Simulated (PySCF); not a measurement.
# The cost of calculations on C5H10NO

C5H10NO (SMILES CN1CCCC1[O-]) has 17 atoms, and is taken here with a charge of −1 and with spin multiplicity 1. A run at the M06-2X/ma-def2-SVP level (176 basis functions) needed 53 s in PySCF, on 1 thread of an Intel Xeon at 2.7 GHz.

Neighbour distances: C–O 1.29 Å, C–N 1.43 to 1.56 Å, C–C 1.53 to 1.57 Å, C–H 1.10 to 1.15 Å. Single points, computed with PySCF 2.14.0 (with in-house routines). Settings: density fitting. Each one ran with 1 thread of an Intel Xeon at 2.7 GHz.
- r²SCAN-D3(BJ) (pcseg-1, 148 functions): 39 s; energy −326.25549 hartree, HOMO–LUMO gap 4.05 eV
- M06-2X (ma-def2-SVP, 176 functions): 53 s; energy −326.12925 hartree, HOMO–LUMO gap 5.68 eV

No cost ratio is given, since the runs differ in settings. The highest filled level lies above zero in at least one run, where the extra charge is then held only by the finite basis.

Each time is the wall time of a single run on a host shared with other jobs, which makes it rough. Results belong to these settings; their convergence is not shown here.
